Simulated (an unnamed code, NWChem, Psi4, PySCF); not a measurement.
# How long does CCSD(T) take for SnS?

SnS (SMILES [S][Sn]) has 2 atoms, and is taken here as neutral and with spin multiplicity 1. A run at the CCSD(T)/def2-TZVPPD level (98 basis functions) finished in 4.4 s in the unnamed code, on 4 threads of an Arm Neoverse V1.

Neighbour distances: Sn–S 2.21 Å. Single points, computed with the unnamed code.

| Method | Basis | Energy (hartree) | Correlation energy (hartree) | Wall time | Hardware | Notes |
| --- | --- | --- | --- | --- | --- | --- |
| PBE | STO-3G (36 functions) | −6358.31445 | – | 1.7 s | 1 thread, Arm Neoverse V1 |  |
| revPBE | STO-3G (36 functions) | −6358.68655 | – | 2.0 s | 1 thread, Arm Neoverse V1 |  |
| r²SCAN | STO-3G (36 functions) | −6359.27298 | – | 4.8 s | 1 thread, Arm Neoverse V1 |  |
| HF | STO-3G (36 functions) | −6356.44967 | – | 0.91 s | 1 thread, Arm Neoverse V1 |  |
| B3LYP | STO-3G (36 functions) | −6359.09271 | – | 1.8 s | 1 thread, Arm Neoverse V1 |  |
| HSE06 | STO-3G (36 functions) | −6358.70795 | – | 2.2 s | 1 thread, Arm Neoverse V1 |  |
| PBE0 | STO-3G (36 functions) | −6358.69288 | – | 1.8 s | 1 thread, Arm Neoverse V1 |  |
| B2PLYP | STO-3G (36 functions) | −6358.48024 | – | 2.8 s | 1 thread, Arm Neoverse V1 | 23 frozen orbitals |
| MP2 | STO-3G (36 functions) | −6356.54364 | −0.09397 | 0.93 s | 1 thread, Arm Neoverse V1 | 23 frozen orbitals |
| RPA@PBE | STO-3G (36 functions) | −6356.59153 | −0.15722 | 2.6 s | 1 thread, Arm Neoverse V1 | 23 frozen orbitals |
| CCSD(T) | STO-3G (36 functions) | −6356.55456 | −0.10489 | 0.75 s | 1 thread, Arm Neoverse V1 | 23 frozen orbitals |
| CCSD(T) | def2-TZVPPD (98 functions) | −611.43585 | – | 4.4 s | 4 threads, Arm Neoverse V1 | core potential |
| CCSDT | STO-3G (36 functions) | −6356.55580 | −0.10613 | 1.0 s | 1 thread, Arm Neoverse V1 | 23 frozen orbitals |
| CCSDT(Q) | STO-3G (36 functions) | −6356.55495 | −0.10528 | 1.5 s | 1 thread, Arm Neoverse V1 | 23 frozen orbitals |
| CCSDTQ | STO-3G (36 functions) | −6356.55520 | −0.10553 | 19 s | 1 thread, Arm Neoverse V1 | 23 frozen orbitals |
| full CI | STO-3G (36 functions) | −6356.55509 | – | 1.9 s | 1 thread, Arm Neoverse V1 | 23 frozen orbitals |

With matching settings and hardware, B2PLYP/STO-3G took about 1.6 times as long as PBE/STO-3G, RPA@PBE/STO-3G about 1.5 times and full CI/STO-3G about 1.1 times. No ratio to PBE/STO-3G is drawn for some of the others, because of different hardware or settings or a very short run. CCSDTQ/STO-3G lies 0.64 millihartree below CCSD(T)/STO-3G.

The geometry is the same as above. Single points, computed with Psi4 1.11. Settings: def2-TZVP (87 functions); core potential.

| Method | Energy (hartree) | Correlation energy (hartree) | HOMO–LUMO gap (eV) | Dipole (D) | Hardware | Notes |
| --- | --- | --- | --- | --- | --- | --- |
| PBE | −612.38372 | – | 3.19 | 3.10 | 1 thread, Intel Xeon 6975P-C (Granite Rapids) | also forces |
| r²SCAN | −612.60290 | – | 3.51 | 3.23 | 1 thread, Intel Xeon 6975P-C (Granite Rapids) | also forces |
| HF | −610.93748 | – | 9.58 | 4.18 | 1 thread, AMD EPYC 7R43 (Zen 3) | also forces |
| B3LYP | −612.64254 | – | 4.41 | 3.36 | 1 thread, Intel Xeon 6975P-C (Granite Rapids) | also forces |
| DSD-PBEP86 | −611.89341 | – | – | – | 1 thread, Intel Xeon 6975P-C (Granite Rapids) | 9 frozen orbitals; density fitting for correlation |
| MP2 | −611.40647 | −0.46899 | – | – | 1 thread, AMD EPYC 7R43 (Zen 3) | 9 frozen orbitals |
| MP3 | −611.40303 | −0.46555 | – | – | 1 thread, Intel Xeon 6975P-C (Granite Rapids) | 9 frozen orbitals |
| CCSD | −611.40740 | −0.46992 | – | – | 1 thread, AMD EPYC 7R43 (Zen 3) | 9 frozen orbitals |

MP2 gives 100 % of the correlation energy of CCSD.

The geometry is the same as above. Single points, run with PySCF 2.14.0. Settings: STO-3G (36 functions). Each one ran with 1 thread of an Arm Neoverse V1.

| Method | Energy (hartree) | Correlation energy (hartree) | HOMO–LUMO gap (eV) | Dipole (D) | Notes |
| --- | --- | --- | --- | --- | --- |
| PBE | −6358.31445 | – | 3.38 | 0.56 |  |
| r²SCAN | −6359.27309 | – | 3.66 | 0.72 |  |
| HF | −6356.44967 | – | 10.45 | 1.88 |  |
| B3LYP | −6359.09271 | – | 4.79 | 0.83 |  |
| B2PLYP | −6358.48024 | – | – | – | 23 frozen orbitals |
| MP2 | −6356.54364 | −0.09397 | – | – | 23 frozen orbitals |
| CISD | −6356.54011 | −0.09044 | – | – | 23 frozen orbitals |
| CCSD(T) | −6356.55456 | −0.10489 | – | – | 23 frozen orbitals |
| CCSDT(Q) | −6356.55495 | −0.10528 | – | – | 23 frozen orbitals |

CCSDT(Q) lies 0.39 millihartree below CCSD(T).

The geometry is the same as above. Single points, run with NWChem 7.3.0. Settings: def2-TZVP (87 functions); core potential. Each run used 1 thread of an Intel Xeon 6975P-C (Granite Rapids).

| Method | Energy (hartree) | Correlation energy (hartree) | HOMO–LUMO gap (eV) | Dipole (D) | Notes |
| --- | --- | --- | --- | --- | --- |
| PBE | −612.38372 | – | – | 3.10 | also forces |
| r²SCAN | −612.60274 | – | 3.51 | 3.23 | also forces |
| HF | −610.93748 | – | – | – | also forces |
| B3LYP | −612.64254 | – | 4.41 | 3.36 | also forces |
| B2PLYP | −612.22048 | – | – | – | 9 frozen orbitals |
| MP2 | −611.40647 | −0.46899 | – | – | 9 frozen orbitals; also forces |
| MP3 | −611.40303 | −0.46555 | – | – | 9 frozen orbitals |
| CCSD(T) | −611.43043 | −0.49294 | – | – | 9 frozen orbitals |

MP2 gives 95 % of the correlation energy of CCSD(T).

The CCSD(T)/def2-TZVPPD run was launched with `dft run input.yaml --threads 4 --pin off --max-ram 11264MiB --backend cpu --events-out ev --progress --plain --runs-dir out`.

Each time is the wall time of a single run on a host shared with other jobs, which makes it rough. The times of the unnamed code are those of a development build of December 2026. Unless noted, its times include a search for a lower state from other starts. The results hold for the settings shown, and need not be converged.
